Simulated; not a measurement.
# C2H9AlSSi: results and run times by method

C2H9AlSSi has 14 atoms, and is taken here as neutral and with spin multiplicity 1. A run at the CCSD(T)/def2-TZVPP level (314 basis functions) finished in 13 min, on 4 threads of an Arm Neoverse V2.

Neighbour distances include: Si–S 2.27 Å, Al–S 2.44 Å, Al–Si 2.41 Å, C–S 1.83 Å. Single points, run with an electronic-structure code. Hardware for each run: 4 threads of an Arm Neoverse V2.

| Method | Basis | Energy (hartree) | Correlation energy (hartree) | HOMO–LUMO gap (eV) | Dipole (D) | Wall time | Notes |
| --- | --- | --- | --- | --- | --- | --- | --- |
| PBE-D4 | def2-TZVPP (314 functions) | −1011.24523 | – | 4.24 | 2.36 | 4.0 s | also forces |
| r²SCAN-D4 | def2-TZVPP (314 functions) | −1011.68341 | – | 4.70 | 2.44 | 7.0 s | also forces |
| PBE0-D4 | def2-TZVPP (314 functions) | −1011.34718 | – | 6.06 | – | 4.5 s |  |
| ωB97M-V | def2-TZVPP (314 functions) | −1011.69075 | – | 9.76 | 2.20 | 17 s | also forces |
| ωB97X-V | def2-TZVPP (314 functions) | −1011.64516 | – | 10.22 | – | 12 s |  |
| B2PLYP | def2-TZVPP (314 functions) | −1011.36030 | – | – | – | 8.0 s | 17 frozen orbitals |
| MP2 | def2-QZVPP (594 functions) | −1010.25237 | −0.80001 | – | – | 35 s | 17 frozen orbitals |
| CCSD(T) | def2-TZVPP (314 functions) | −1010.27395 | −0.85229 | – | – | 13 min | 17 frozen orbitals |

On like hardware and at like settings, r²SCAN-D4/def2-TZVPP took about 1.8 times as long as PBE-D4/def2-TZVPP, and ωB97M-V/def2-TZVPP about 4.3 times. No ratio to PBE-D4/def2-TZVPP is drawn for the other higher levels, since the runs differ in settings.

The CCSD(T)/def2-TZVPP run was launched with `dft run in.yaml --threads 4 --pin off --events-out ev --progress --plain --max-ram 10444MiB`.

Each time is the wall time of a single run on a shared host, where other jobs can slow it. The program was a development build of December 2026, and later builds may differ in speed. Unless noted, its times include a search for a lower state from other starts. The results hold for the settings shown, and need not be converged.
